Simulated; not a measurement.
# The cost of calculations on PtTl

The system is a crystal of composition PtTl. A relaxation of cell and atoms at the r²SCAN level (2 atoms, 6×6×6 k mesh) finished in 16 s, on 1 thread of a virtual AMD Turin (Zen 5). Every run below took under a minute.

Starting cell: 2 atoms, space group F-43m, edges of 3.978 Å, angles of 60°, 22.25 Å³ per atom. Relaxations of cell and atoms, computed with an electronic-structure code. Settings: a 6×6×6 k mesh; no spin polarisation.

| Method | Basis | Relaxed volume (Å³/atom) | Gap (eV) | Wall time | Hardware |
| --- | --- | --- | --- | --- | --- |
| PBE | PAW, 420 eV | 30.42 | none | 9.7 s | 1 thread, Arm Neoverse V2 |
| r²SCAN | PAW, 500 eV | 29.24 | none | 16 s | 1 thread, virtual AMD Turin (Zen 5) |

No cost ratio is given, since the runs differ in hardware and settings.

The r²SCAN run was launched with `dft run input.yaml --threads 1 --pin off --max-ram 3072MiB --backend cpu --events-out ev --progress --plain --runs-dir out`.

Times are wall-clock times, each measured once on a shared host, where other jobs can slow it. The program was a development build of December 2026, and later builds may differ in speed. The results hold for the settings shown, and need not be converged.
